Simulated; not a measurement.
# Timings for In3Al5P8: PBEsol and HSE06

The system is a periodic cell of composition In3Al5P8. A run at the HSE06 level (64 atoms, 1×1×1 shifted k mesh) took 26 s, on one NVIDIA H100 GPU and 4 threads of an AMD EPYC 7R13 (Zen 3). Every run below took under a minute.

Cell: 64 atoms, space group P1, edges of 11.235 Å, angles of 90°, 22.16 Å³ per atom. Single point with forces, populations and analysis of states, run with an electronic-structure code. Settings: plane waves to 420 eV with PAW; a 1×1×1 shifted k mesh; no spin polarisation; symmetry off. HSE06 took 26 s on one NVIDIA H100 GPU and 4 threads of an AMD EPYC 7R13 (Zen 3). Result: gap 2.71 eV, largest force 0.051 eV/Å.

Starting cell: 64 atoms, space group P1, edges of 11.250 Å, angles of 90°, 22.25 Å³ per atom. Relaxation of the atoms and part of the cell, run with an electronic-structure code. Further output: populations. Settings: plane waves to 420 eV with PAW; a 1×1×1 shifted k mesh; no spin polarisation; symmetry off. PBEsol took 8.4 s on one NVIDIA H100 GPU and 4 threads of an AMD EPYC 7R13 (Zen 3). Result: relaxed volume 22.16 Å³/atom, gap 1.89 eV.

The HSE06 run was launched with `dft run in.yaml --threads 4 --pin off --max-ram 42750MiB --runs-dir r --events-out ev --progress --plain --backend cuda --devices 0, --max-vram 37GiB`.

Times are wall-clock times, each measured once on a host shared with other jobs, which makes it rough. Other jobs may have used the GPU too. The program was a development build of December 2026, and later builds may differ in speed. Gaps are read on the k mesh, which can miss the band edges. The results hold for the settings shown, and need not be converged.
